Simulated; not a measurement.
Timings for CHBr3: PBE, CCSD(T) and more

CHBr3 (SMILES BrC(Br)Br) has 5 atoms, and is taken here as neutral and with spin multiplicity 3, which need not be its ground state. A run at the CCSD(T)/def2-SVP level (115 basis functions) finished in 9.3 min, on 1 thread of an Arm Neoverse V2.

Neighbour distances: C–Br 1.92 Å, C–H 1.08 Å. Single points, computed with an electronic-structure code. Settings: def2-SVP (115 functions); unrestricted. Each one ran with 1 thread of an Arm Neoverse V2.

Method     Energy (hartree)  Correlation energy (hartree)  Wall time  Notes
BLYP       −7760.09180       –                             31 s
PBE        −7758.83264       –                             29 s
r²SCAN     −7759.98617       –                             68 s
HF         −7754.50770       –                             1.7 min
BHLYP      −7759.94330       –                             2.3 min
CAM-B3LYP  −7760.35166       –                             2.5 min
PBE0       −7759.08159       –                             70 s
B2PLYP     −7758.76351       –                             3.7 min    28 frozen orbitals
MP2        −7755.32483       −0.81713                      2.6 min    28 frozen orbitals
CCSD(T)    −7755.36219       −0.85449                      9.3 min    28 frozen orbitals

No ratio to PBE is drawn for the higher levels, because of different settings or searches for a lower state. MP2 gives 96 % of the correlation energy of CCSD(T).

The CCSD(T) run was launched with:
    dft run input.yaml --threads 1 --pin off --max-ram 3480MiB --events-out events.jsonl --progress --plain --runs-dir runs

Times are wall-clock times, each measured once on a host shared with other jobs, which makes it rough. The program was a development build of December 2026, and later builds may differ in speed. Unless noted, its times include a search for a lower state from other starts. The results hold for the settings shown, and need not be converged.
